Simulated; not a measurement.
C4H3BrN2S: results and run times by method

C4H3BrN2S (SMILES N=Cc1ncsc1Br) has 11 atoms, and is taken here as neutral and with spin multiplicity 1. A run at the CCSD(T)/def2-SVP level (149 basis functions) needed 56 s, on 4 threads of an Arm Neoverse V1. Every run below took under a minute.

Neighbour distances include: C–Br 1.87 Å, C–S 1.74 to 1.75 Å, C–N 1.27 to 1.38 Å, C–C 1.38 to 1.47 Å. Single points, run with an electronic-structure code. Each run used 4 threads of an Arm Neoverse V1.

Method   Basis                       Energy (hartree)  Correlation energy (hartree)  Wall time  Notes
MP2      def2-TZVPP (318 functions)  −3233.60091       −1.47422                      15 s       20 frozen orbitals
CCSD(T)  def2-SVP (149 functions)    −3232.65598       −1.28591                      56 s       20 frozen orbitals

No cost ratio is given, since the runs differ in settings.

Another geometry was used too. Neighbour distances include: C–Br 1.87 Å, C–S 1.73 to 1.74 Å, C–N 1.26 to 1.36 Å, C–C 1.38 to 1.46 Å. Single point, run with an electronic-structure code. Settings: def2-SVP (149 functions); no search from other starts. r²SCAN-D4 took 2.9 s on 4 threads of an Arm Neoverse V1. Result: energy −3235.24041 hartree.

The CCSD(T)/def2-SVP run was launched with:
    dft run input.yaml --threads 4 --pin off --max-ram 7830MiB --events-out events.jsonl --progress --plain --runs-dir runs

Times are wall-clock times, each measured once on a host shared with other jobs, which makes it rough. The program was a development build of December 2026, and later builds may differ in speed. Unless noted, its times include a search for a lower state from other starts. Results belong to these settings; their convergence is not shown here.
